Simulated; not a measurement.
# SiPF: results and run times by method

SiPF has 3 atoms, and is taken here with a charge of +1 and with spin multiplicity 4, which need not be its ground state. A run at the CCSD(T)/def2-QZVPP level (197 basis functions) took 51 s, on 4 threads of an Arm Neoverse V1.

Neighbour distances: Si–P 2.22 Å, P–F 1.61 Å. Single points, run with an electronic-structure code.

| Method | Basis | Energy (hartree) | Correlation energy (hartree) | Wall time | Hardware | Notes |
| --- | --- | --- | --- | --- | --- | --- |
| PBE | cc-pVDZ (50 functions) | −729.88948 | – | 2.1 s | 1 thread, Intel Xeon at 2.5 GHz | unrestricted |
| r²SCAN | cc-pVDZ (50 functions) | −730.18315 | – | 6.5 s | 1 thread, Intel Xeon at 2.5 GHz | unrestricted; also forces |
| HF | cc-pVDZ (50 functions) | −728.74583 | – | 20 s | 1 thread, Intel Xeon at 2.5 GHz | unrestricted |
| B3LYP | cc-pVDZ (50 functions) | −730.31051 | – | 2.9 s | 1 thread, Intel Xeon at 2.5 GHz | unrestricted |
| r²SCAN0 | cc-pVDZ (50 functions) | −730.15617 | – | 7.5 s | 1 thread, Intel Xeon at 2.5 GHz | unrestricted |
| ωB97M-V | cc-pVDZ (50 functions) | −730.21745 | – | 15 s | 1 thread, Intel Xeon at 2.5 GHz | unrestricted; also forces |
| PBE-QIDH | cc-pVDZ (50 functions) | −729.69851 | – | 8.0 s | 1 thread, Intel Xeon at 2.5 GHz | 11 frozen orbitals; unrestricted |
| MP2 | def2-SVP (50 functions) | −728.77706 | −0.32342 | 4.5 s | 1 thread, Intel Xeon at 2.5 GHz | 11 frozen orbitals; unrestricted |
| RPA@PBE | cc-pVDZ (50 functions) | −729.26543 | −0.56450 | 3.6 s | 1 thread, Intel Xeon at 2.5 GHz | 11 frozen orbitals; unrestricted |
| SC-NEVPT2(3,5) | cc-pVDZ (50 functions) | −730.42796 | – | 12 s | 1 thread, Intel Xeon at 2.5 GHz | frozen core; restricted open-shell; scalar-relativistic; also forces |
| CCSD(T) | cc-pVDZ (50 functions) | −729.11561 | −0.36978 | 27 s | 1 thread, Intel Xeon at 2.5 GHz | 11 frozen orbitals; unrestricted; also forces |
| CCSD(T) | def2-TZVPP (115 functions) | −729.28583 | −0.47188 | 10 s | 1 × NVIDIA H100 + 2 threads, AMD EPYC 7R13 (Zen 3) | 11 frozen orbitals; unrestricted |
| CCSD(T) | def2-QZVPP (197 functions) | −729.34490 | −0.50781 | 51 s | 4 threads, Arm Neoverse V1 | 11 frozen orbitals; unrestricted |
| CCSDT(Q) | cc-pVDZ (50 functions) | −729.11895 | −0.37311 | 1.9 min | 1 thread, Intel Xeon at 2.5 GHz | 11 frozen orbitals; unrestricted |

No ratio to PBE/cc-pVDZ is drawn for the higher levels, because of different hardware or settings or searches for a lower state. CCSDT(Q)/cc-pVDZ lies 3.34 millihartree below CCSD(T)/cc-pVDZ. A busy host probably lengthened the run of HF/cc-pVDZ.

The CCSD(T)/def2-QZVPP run was launched with `dft run in.yaml --threads 4 --pin off --events-out ev --progress --plain --max-ram 9574MiB`.

Each time is the wall time of a single run on a shared host, where other jobs can slow it. Other jobs may have used the GPU too. The program was a development build of December 2026, and later builds may differ in speed. Unless noted, its times include a search for a lower state from other starts. The results hold for the settings shown, and need not be converged.
